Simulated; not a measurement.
# The cost of calculations on Li3Br4

Li3Br4 has 7 atoms, and is taken here as neutral and with spin multiplicity 2. A run at the RPA@PBE/def2-TZVP level (234 basis functions) needed 17 s, on 4 threads of an Arm Neoverse V1, building on an earlier run. Every run below took under a minute.

Neighbour distances: Br–Br 2.95 Å, Li–Br 2.32 to 2.66 Å, Li–Li 2.91 to 3.09 Å. Single points, computed with an electronic-structure code. Settings: def2-TZVP (234 functions); unrestricted; no search from other starts; started from an earlier run. Hardware for each run: 4 threads of an Arm Neoverse V1.

| Method | Energy (hartree) | Correlation energy (hartree) | Dipole (D) | Wall time | Notes |
| --- | --- | --- | --- | --- | --- |
| PBE-D4 | −10317.91339 | – | 4.72 | 9.5 s | also forces |
| r²SCAN-D4 | −10319.46041 | – | – | 22 s |  |
| LC-ωPBE | −10318.06166 | – | – | 16 s |  |
| PBE0-D4 | −10318.28528 | – | – | 19 s |  |
| MP2 | −10313.59108 | −1.21663 | – | 20 s | 36 frozen orbitals |
| RPA@PBE | −10314.18032 | −1.87346 | – | 17 s | 36 frozen orbitals |

No ratio to PBE-D4 is drawn for the higher levels, since the runs differ in settings.

The RPA@PBE run was launched with `dft run in.yaml --threads 4 --pin off --events-out ev --progress --plain --max-ram 4787MiB`.

Each time is the wall time of a single run on a shared host, where other jobs can slow it. The times of the program are those of a development build of December 2026. The results hold for the settings shown, and need not be converged.
